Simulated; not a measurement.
# CH7AlBFGe at 8 levels of theory: results, times and hardware

CH7AlBFGe (SMILES FC[BH][GeH2][AlH2]) has 12 atoms, and is taken here as neutral and with spin multiplicity 1. A run at the CCSD(T)/def2-TZVPP level (281 basis functions) finished in 7.0 min, on 4 threads of an Arm Neoverse V1. Every run below took under ten minutes.

Neighbour distances include: Al–Ge 2.48 Å, B–Ge 2.05 Å, C–F 1.39 Å, B–C 1.55 Å. Single points, computed with an electronic-structure code. Each one ran with 4 threads of an Arm Neoverse V1.

| Method | Basis | Energy (hartree) | Correlation energy (hartree) | HOMO–LUMO gap (eV) | Dipole (D) | Wall time | Notes |
| --- | --- | --- | --- | --- | --- | --- | --- |
| PBE-D4 | def2-TZVPP (281 functions) | −2485.82228 | – | 3.13 | 1.60 | 3.6 s | also forces |
| r²SCAN-D4 | def2-TZVPP (281 functions) | −2486.34942 | – | 3.61 | 1.63 | 7.5 s | also forces |
| B3LYP-D4 | def2-TZVPP (281 functions) | −2486.56783 | – | 4.57 | 1.67 | 7.5 s | also forces |
| PBE0-D4 | def2-TZVPP (281 functions) | −2485.91619 | – | 4.94 | – | 4.7 s |  |
| ωB97X-V | def2-TZVPP (281 functions) | −2486.19090 | – | 9.05 | – | 13 s |  |
| B2PLYP | def2-TZVPP (281 functions) | −2485.86037 | – | – | – | 8.5 s | 17 frozen orbitals |
| MP2 | def2-QZVPP (540 functions) | −2484.60991 | −1.17003 | – | – | 48 s | 17 frozen orbitals |
| CCSD(T) | def2-TZVPP (281 functions) | −2484.32373 | −0.93992 | – | – | 7.0 min | 17 frozen orbitals |

On like hardware and at like settings, r²SCAN-D4/def2-TZVPP took about 2.1 times as long as PBE-D4/def2-TZVPP, and B3LYP-D4/def2-TZVPP about 2.1 times. No ratio to PBE-D4/def2-TZVPP is drawn for the other higher levels, since the runs differ in settings.

The CCSD(T)/def2-TZVPP run was launched with `dft run in.yaml --threads 4 --pin off --events-out ev --progress --plain --max-ram 10444MiB`.

Each time is the wall time of a single run on a host shared with other jobs, which makes it rough. The times of the program are those of a development build of December 2026. Unless noted, its times include a search for a lower state from other starts. Results belong to these settings; their convergence is not shown here.
